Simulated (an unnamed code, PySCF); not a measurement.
# Timings for C6H11Cl: r²SCAN and more

C6H11Cl (SMILES ClCCC1CCC1) has 18 atoms, and is taken here as neutral and with spin multiplicity 1.

Neighbour distances: C–Cl 1.79 Å, C–C 1.52 to 1.54 Å, C–H 1.09 Å. Single points, computed with the unnamed code. Hardware for each run: 4 threads of an Arm Neoverse V1.

| Method | Basis | Energy (hartree) | Wall time | Notes |
| --- | --- | --- | --- | --- |
| r²SCAN-D4 | def2-SVP (157 functions) | −694.94450 | 2.9 s | no search from other starts |
| HF | STO-3G (50 functions) | −685.43442 | 0.24 s |  |

No cost ratio is given, since the runs differ in settings.

Neighbour distances: C–Cl 1.79 Å, C–C 1.52 to 1.54 Å, C–H 1.09 Å. NMR calculation, run with PySCF 2.14.0 (with in-house routines). Settings: pcSseg-1 (181 functions); density fitting; continuum solvent, chloroform; ωB97X-D. Result: mean C shielding 152.2 ppm, mean H shielding 29.53 ppm, HOMO–LUMO gap 12.83 eV.

The r²SCAN-D4/def2-SVP run was launched with `dft run input.yaml --threads 4 --pin off --max-ram 7830MiB --events-out events.jsonl --progress --plain --runs-dir runs`.

Times are wall-clock times, each measured once on a host shared with other jobs, which makes it rough. The times of the unnamed code are those of a development build of December 2026. Unless noted, its times include a search for a lower state from other starts. Results belong to these settings; their convergence is not shown here.
